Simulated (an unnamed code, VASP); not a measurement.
# SmNi2Sn2 at 2 levels of theory: results, times and hardware

The system is a crystal of composition SmNi2Sn2. A run at the r²SCAN level (5 atoms, 6×6×6 k mesh) needed 40 min in VASP, with 1 MPI rank on an Intel Xeon.

Cell: 5 atoms, space group I4/mmm, edges of 6.001 Å, angles of 136.5°, 136.5° and 63.2°, 20.22 Å³ per atom. Single point with forces and stress, run with VASP 6.6.1. Settings: plane waves to 800 eV with PAW (Ni, Sm, Sn_d); a 6×6×6 k mesh; no spin polarisation. r²SCAN took 40 min with 1 MPI rank on an Intel Xeon. Result: no gap, pressure −0.4 GPa, largest force 2.997 eV/Å.

The forces show that the atoms are well away from equilibrium. The time of r²SCAN includes a first step with PBE, which took 19 min.

Another cell: 5 atoms, space group I4/mmm, edges of 5.973 Å, angles of 136.5°, 136.5° and 63.2°, 19.95 Å³ per atom. Single point with forces, stress, DOS, Bader charges, populations and fields on a grid, computed with the unnamed code. Settings: plane waves to 420 eV with PAW; a 6×6×6 k mesh; no spin polarisation; started from an earlier run. PBE result: no gap, pressure 2.3 GPa, largest force 2.805 eV/Å.

The forces show that the atoms are well away from equilibrium.

Each step of the r²SCAN run was launched with `mpirun -np 1 vasp_std > vasp.out`.

Times are wall-clock times, each measured once on a host shared with other jobs, which makes it rough. The unnamed code was a development build of December 2026. Results belong to these settings; their convergence is not shown here.
